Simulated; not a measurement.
C22: results and run times by method

C22 has 22 atoms, and is taken here with a charge of +1 and with spin multiplicity 2. A run at the RPA@PBE/def2-SVP level (308 basis functions) needed 9.0 s, on one NVIDIA H100 GPU and 2 threads of an AMD EPYC 7R13 (Zen 3), building on an earlier run. Every run below took under a minute.

Neighbour distances: C–C 1.23 to 1.45 Å. Single points, run with an electronic-structure code. Settings: unrestricted; no search from other starts; started from an earlier run. Each run used one NVIDIA H100 GPU and 2 threads of an AMD EPYC 7R13 (Zen 3).

Method     Basis                      Energy (hartree)  Correlation energy (hartree)  Wall time  Notes
PBE-D4     def2-SVP (308 functions)   −835.70965        –                             5.5 s
r²SCAN-D4  def2-TZVP (682 functions)  −837.09048        –                             11 s       density fitting
HSE06-D4   def2-TZVP (682 functions)  −836.50076        –                             11 s       density fitting
PBE0-D4    def2-SVP (308 functions)   −835.66572        –                             6.0 s
MP2        def2-SVP (308 functions)   −833.80444        −2.40125                      5.0 s      22 frozen orbitals
RPA@PBE    def2-SVP (308 functions)   −835.15980        −4.07479                      9.0 s      22 frozen orbitals

No ratio to PBE-D4/def2-SVP is drawn for the higher levels, because of different settings or a start from an earlier run. ⟨S²⟩ of the unrestricted determinant reaches 4.96, against 0.75 for a pure spin state.

The RPA@PBE/def2-SVP run was launched with:
    dft run in.yaml --threads 2 --pin off --events-out ev --progress --plain --max-ram 22528MiB --backend cuda --devices 0, --max-vram 18GiB

Times are wall-clock times, each measured once on a shared host, where other jobs can slow it. Other jobs may have used the GPU too. The program was a development build of December 2026, and later builds may differ in speed. Results belong to these settings; their convergence is not shown here.
